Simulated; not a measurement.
# Timings for B2H2ClF: PBE, CCSD(T) and more

B2H2ClF has 6 atoms, and is taken here as neutral and with spin multiplicity 1. A run at the CCSD(T)/def2-TZVPP level (163 basis functions) took 26 s, on 2 threads of an Intel Xeon Platinum 8375C (Ice Lake). Every run below took under a minute.

Neighbour distances: Cl–F 1.97 Å, B–Cl 1.58 Å, B–B 1.62 Å, B–H 1.19 Å. Single points, run with an electronic-structure code. Settings: def2-TZVPP (163 functions). Hardware for each run: 2 threads of an Intel Xeon Platinum 8375C (Ice Lake).
- PBE-D4: 1.9 s; energy −610.53822 hartree
- r²SCAN-D4: 2.9 s; energy −610.78731 hartree
- B3LYP-D4: 2.4 s; energy −610.92301 hartree
- PBE0-D4: 2.2 s; energy −610.56511 hartree, HOMO–LUMO gap 3.51 eV
- ωB97M-V: 5.5 s; energy −610.79988 hartree
- CCSD(T) (8 frozen orbitals): 26 s; energy −610.09790 hartree, correlation energy −0.72554 hartree

At the same numerical settings on the same kind of machine, r²SCAN-D4 took about 1.5 times as long as PBE-D4, ωB97M-V about 2.9 times and CCSD(T) about 14 times.

The CCSD(T) run was launched with `dft run in.yaml --threads 2 --pin off --events-out ev --progress --plain --max-ram 4352MiB`.

Each time is the wall time of a single run on a host shared with other jobs, which makes it rough. The program was a development build of December 2026, and later builds may differ in speed. Unless noted, its times include a search for a lower state from other starts. The results hold for the settings shown, and need not be converged.
